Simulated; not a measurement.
# Timings for C2H4AlBrO: LDA, CCSD(T) and more

C2H4AlBrO (SMILES C[CH]1[O][Al]1[Br]) has 9 atoms, and is taken here as neutral and with spin multiplicity 1. A run at the CCSD(T)/def2-TZVPP level (239 basis functions) took 2.8 min, on 4 threads of an Arm Neoverse V1. Every run below took under five minutes.

Neighbour distances include: Al–Br 2.22 Å, Al–O 1.70 Å, Al–C 1.89 Å, C–O 1.50 Å. Single points, computed with an electronic-structure code. Each one ran with 4 threads of an Arm Neoverse V1.

| Method | Basis | Energy (hartree) | Correlation energy (hartree) | HOMO–LUMO gap (eV) | Dipole (D) | Wall time | Notes |
| --- | --- | --- | --- | --- | --- | --- | --- |
| LDA | def2-TZVPP (239 functions) | −2964.67021 | – | 2.83 | – | 1.4 s |  |
| revPBE-D4 | def2-TZVPP (239 functions) | −2970.24313 | – | 2.96 | – | 2.0 s |  |
| B97M-V | def2-TZVPP (239 functions) | −2970.00409 | – | 3.40 | – | 11 s |  |
| r²SCAN-D4 | def2-TZVPP (239 functions) | −2970.42337 | – | 3.40 | 1.75 | 5.5 s | also forces |
| CAM-B3LYP-D4 | def2-TZVPP (239 functions) | −2970.61146 | – | 7.22 | – | 3.7 s |  |
| HSE06-D4 | def2-TZVPP (239 functions) | −2969.95263 | – | 4.15 | – | 3.7 s |  |
| PBE0-D4 | def2-TZVPP (239 functions) | −2969.96226 | – | 4.91 | – | 3.4 s |  |
| B2PLYP | def2-TZVPP (239 functions) | −2969.92674 | – | – | – | 6.0 s | 17 frozen orbitals |
| MP2 | def2-QZVPP (450 functions) | −2968.72132 | −1.28592 | – | – | 23 s | 17 frozen orbitals |
| RPA@PBE | def2-TZVPP (239 functions) | −2968.75695 | −1.44781 | – | – | 6.0 s | 17 frozen orbitals |
| CCSD(T) | def2-TZVPP (239 functions) | −2968.35724 | −0.98526 | – | – | 2.8 min | 17 frozen orbitals |

With matching settings and hardware, B2PLYP/def2-TZVPP took about 4.5 times as long as LDA/def2-TZVPP, RPA@PBE/def2-TZVPP about 4.5 times and CCSD(T)/def2-TZVPP about 120 times. No ratio to LDA/def2-TZVPP is drawn for r²SCAN-D4/def2-TZVPP or MP2/def2-QZVPP, since the runs differ in settings.

The CCSD(T)/def2-TZVPP run was launched with `dft run in.yaml --threads 4 --pin off --events-out ev --progress --plain --max-ram 10444MiB`.

Each time is the wall time of a single run on a host shared with other jobs, which makes it rough. The program was a development build of December 2026, and later builds may differ in speed. Unless noted, its times include a search for a lower state from other starts. The results hold for the settings shown, and need not be converged.
